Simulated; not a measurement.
# Timings for AlBSiH4Cl: PBE, CCSD(T) and more

AlBSiH4Cl has 8 atoms, and is taken here with a charge of +1 and with spin multiplicity 1. A run at the CCSD(T)/def2-TZVPP level (213 basis functions) took 56 s, on 2 threads of an Arm Neoverse V2. Every run below took under a minute.

Neighbour distances include: Si–Cl 2.24 Å, Al–Cl 2.31 Å, Al–Si 2.37 Å, Al–B 2.13 Å. Single points, computed with an electronic-structure code. Settings: def2-TZVPP (213 functions). Each run used 2 threads of an Arm Neoverse V2.
- PBE-D4: 2.4 s; energy −1018.61826 hartree
- r²SCAN-D4: 5.0 s; energy −1019.03125 hartree
- B3LYP-D4: 3.0 s; energy −1019.21055 hartree
- PBE0-D4: 3.5 s; energy −1018.71443 hartree, HOMO–LUMO gap 4.97 eV
- ωB97M-V: 11 s; energy −1019.05399 hartree
- CCSD(T) (16 frozen orbitals): 56 s; energy −1017.68867 hartree, correlation energy −0.53356 hartree

At the same numerical settings on the same kind of machine, r²SCAN-D4 took about 2.1 times as long as PBE-D4, ωB97M-V about 4.6 times and CCSD(T) about 23 times.

The CCSD(T) run was launched with `dft run in.yaml --threads 2 --pin off --events-out ev --progress --plain --max-ram 4352MiB`.

Each time is the wall time of a single run on a host shared with other jobs, which makes it rough. The times of the program are those of a development build of December 2026. Unless noted, its times include a search for a lower state from other starts. The results hold for the settings shown, and need not be converged.
